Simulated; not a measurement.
# Timings for C3H10FNSi: HF and r²SCAN

C3H10FNSi (SMILES CC(N)C[SiH2]F) has 16 atoms, and is taken here as neutral and with spin multiplicity 1. A run at the r²SCAN-D4/def2-SVP level (138 basis functions) needed 1.6 s, on 4 threads of an Arm Neoverse V2. Every run below took under ten seconds.

Neighbour distances include: Si–F 1.61 Å, Si–C 1.90 Å, C–N 1.46 Å, C–C 1.53 Å. Single points, computed with an electronic-structure code. Hardware for each run: 4 threads of an Arm Neoverse V2.

| Method | Basis | Energy (hartree) | Wall time | Notes |
| --- | --- | --- | --- | --- |
| r²SCAN-D4 | def2-SVP (138 functions) | −564.00779 | 1.6 s | no search from other starts |
| HF | STO-3G (44 functions) | −555.45171 | 0.16 s |  |

No cost ratio is given, since the runs differ in settings.

The r²SCAN-D4/def2-SVP run was launched with `dft run input.yaml --threads 4 --pin off --max-ram 7830MiB --events-out events.jsonl --progress --plain --runs-dir runs`.

Times are wall-clock times, each measured once on a shared host, where other jobs can slow it. The program was a development build of December 2026, and later builds may differ in speed. Unless noted, its times include a search for a lower state from other starts. Results belong to these settings; their convergence is not shown here.
